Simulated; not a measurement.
# What r²SCAN and B3LYP cost for CH11AlSi3

CH11AlSi3 (SMILES [CH3][Al]([SiH3])[SiH2][SiH3]) has 16 atoms, and is taken here as neutral and with spin multiplicity 1. A geometry optimisation at the B3LYP-D4/def2-SVP level (141 basis functions) needed 34 s, on 2 threads of an Arm Neoverse V2. Every run below took under five minutes.

Neighbour distances at the start include: Si–Si 2.30 Å, Al–Si 2.30 to 2.33 Å, Al–C 1.94 Å, Si–H 1.44 to 1.54 Å. Geometry optimisations, computed with an electronic-structure code.

| Method | Basis | Energy (hartree) | Dipole (D) | Wall time | Hardware | Notes |
| --- | --- | --- | --- | --- | --- | --- |
| r²SCAN | STO-3G (52 functions) | −1142.09008 | 0.55 | 3.3 min | 1 thread, AMD EPYC (Zen 3) | unrestricted |
| B3LYP-D4 | def2-SVP (141 functions) | −1155.34558 | 1.07 | 34 s | 2 threads, Arm Neoverse V2 |  |

No ratio is drawn from the two times, since the runs differ in hardware and settings.

The B3LYP-D4/def2-SVP run was launched with `dft run input.yaml --threads 2 --pin off --max-ram 3072MiB --backend cpu --events-out ev --progress --plain --runs-dir out`.

Times are wall-clock times, each measured once on a host shared with other jobs, which makes it rough. The times of the program are those of a development build of December 2026. Unless noted, its times include a search for a lower state from other starts. Results belong to these settings; their convergence is not shown here.
